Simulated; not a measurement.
# What PBEsol and r²SCAN cost for RbRhI4

The system is a crystal of composition RbRhI4. A relaxation of cell and atoms at the r²SCAN+rVV10 level (6 atoms, 6×6×6 k mesh) finished in 3.0 min, on 2 threads of an Arm Neoverse V2. Every run below took under five minutes.

Starting cell: 6 atoms, space group R-3m, edges of 9.476 Å, angles of 32.4°, 36.28 Å³ per atom. Relaxation of cell and atoms, run with an electronic-structure code. Further output: fields on a grid. Settings: plane waves to 500 eV with PAW; a 6×6×6 k mesh; no spin polarisation. r²SCAN+rVV10 took 3.0 min on 2 threads of an Arm Neoverse V2. Result: relaxed volume 36.90 Å³/atom, no gap.

Starting cell: 6 atoms, space group R-3m, edges of 9.791 Å, angles of 34.3°, 44.27 Å³ per atom. Relaxation of cell and atoms, computed with an electronic-structure code. Further output: fields on a grid. Settings: plane waves to 420 eV with PAW; a 4×4×4 k mesh; no spin polarisation. PBEsol took 59 s on 2 threads of an Arm Neoverse V2. Result: relaxed volume 36.28 Å³/atom, no gap.

The r²SCAN+rVV10 run was launched with `dft run input.yaml --threads 2 --pin off --max-ram 2211MiB --backend cpu --events-out ev --progress --plain --runs-dir out`.

Each time is the wall time of a single run on a shared host, where other jobs can slow it. The program was a development build of December 2026, and later builds may differ in speed. Results belong to these settings; their convergence is not shown here.
